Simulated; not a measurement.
# Timings for C7H9Cl: r²SCAN, CCSD(T) and more

C7H9Cl (SMILES CCC1=CC=C(Cl)C1) has 17 atoms, and is taken here as neutral and with spin multiplicity 1. A run at the CCSD(T)/def2-SVP level (161 basis functions) needed 62 s, on 4 threads of an Arm Neoverse V1.

Neighbour distances: C–Cl 1.72 Å, C–C 1.35 to 1.52 Å, C–H 1.09 to 1.11 Å. Single points, computed with an electronic-structure code. Hardware for each run: 4 threads of an Arm Neoverse V1.
- MP2 (def2-TZVPP, 385 functions; 12 frozen orbitals): 17 s; energy −731.22960 hartree, correlation energy −1.33792 hartree
- CCSD(T) (def2-SVP, 161 functions; 12 frozen orbitals): 62 s; energy −730.63680 hartree, correlation energy −1.19715 hartree

No ratio is drawn from the two times, since the runs differ in settings.

Another geometry was used too. Neighbour distances: C–Cl 1.71 Å, C–C 1.34 to 1.52 Å, C–H 1.07 to 1.10 Å. Single point, computed with an electronic-structure code. Settings: def2-SVP (161 functions); no search from other starts. r²SCAN-D4 took 2.5 s on 4 threads of an Arm Neoverse V1. Result: energy −731.79771 hartree.

The CCSD(T)/def2-SVP run was launched with `dft run input.yaml --threads 4 --pin off --max-ram 7830MiB --events-out events.jsonl --progress --plain --runs-dir runs`.

Times are wall-clock times, each measured once on a shared host, where other jobs can slow it. The program was a development build of December 2026, and later builds may differ in speed. Unless noted, its times include a search for a lower state from other starts. Results belong to these settings; their convergence is not shown here.
